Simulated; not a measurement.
Si2HF2: results and run times by method

Si2HF2 has 5 atoms, and is taken here with a charge of −1 and with spin multiplicity 1. A run at the CCSD(T)/def2-TZVPPD level (193 basis functions) finished in 47 s, on 2 threads of an Arm Neoverse V2.

Neighbour distances: Si–Si 2.16 Å, Si–F 1.63 to 1.64 Å, Si–H 1.55 Å. Single points, computed with an electronic-structure code. Settings: def2-TZVPPD (193 functions). Each one ran with 2 threads of an Arm Neoverse V2.

Method     Energy (hartree)  Correlation energy (hartree)  HOMO–LUMO gap (eV)  Wall time  Notes
PBE-D4     −779.02737        –                             –                   1.8 s
r²SCAN-D4  −779.36927        –                             –                   3.8 s
B3LYP-D4   −779.54910        –                             –                   3.0 s
PBE0-D4    −779.07050        –                             3.72                2.5 s
ωB97M-V    −779.41539        –                             –                   8.0 s
CCSD(T)    −778.31441        −0.79881                      –                   47 s       12 frozen orbitals

With matching settings and hardware, r²SCAN-D4 took about 2.1 times as long as PBE-D4, ωB97M-V about 4.5 times and CCSD(T) about 26 times.

The CCSD(T) run was launched with:
    dft run in.yaml --threads 2 --pin off --events-out ev --progress --plain --max-ram 4352MiB

Times are wall-clock times, each measured once on a shared host, where other jobs can slow it. The program was a development build of December 2026, and later builds may differ in speed. Unless noted, its times include a search for a lower state from other starts. The results hold for the settings shown, and need not be converged.
